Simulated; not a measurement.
# C2H8ClNSi: results and run times by method

C2H8ClNSi (SMILES C[SiH](N)CCl) has 13 atoms, and is taken here as neutral and with spin multiplicity 1. A run at the CCSD(T)/def2-SVP level (118 basis functions) finished in 31 s, on 2 threads of an Intel Xeon at 2.5 GHz (Skylake/Cascade Lake).

Neighbour distances include: C–Cl 1.82 Å, Si–N 1.73 Å, Si–C 1.88 to 1.90 Å, Si–H 1.49 Å. Single points, run with an electronic-structure code. Each one ran with 2 threads of an Intel Xeon at 2.5 GHz (Skylake/Cascade Lake).
- MP2 (def2-TZVPP, 289 functions; 13 frozen orbitals): 31 s; energy −884.28581 hartree, correlation energy −0.88343 hartree
- CCSD(T) (def2-SVP, 118 functions; 13 frozen orbitals): 31 s; energy −883.75666 hartree, correlation energy −0.77601 hartree

No cost ratio is given, since the runs differ in settings.

Another geometry was used too. Neighbour distances include: C–Cl 1.79 Å, Si–N 1.72 Å, Si–C 1.89 to 1.93 Å, Si–H 1.46 Å. Single point, computed with an electronic-structure code. Settings: def2-SVP (118 functions); no search from other starts. r²SCAN-D4 took 8.8 s on 2 threads of an Intel Xeon at 2.5 GHz (Skylake/Cascade Lake). Result: energy −885.03715 hartree, HOMO–LUMO gap 6.25 eV.

The CCSD(T)/def2-SVP run was launched with `dft run input.yaml --threads 2 --pin off --max-ram 5220MiB --events-out events.jsonl --progress --plain --runs-dir runs`.

Times are wall-clock times, each measured once on a shared host, where other jobs can slow it. The times of the program are those of a development build of December 2026. Unless noted, its times include a search for a lower state from other starts. Results belong to these settings; their convergence is not shown here.
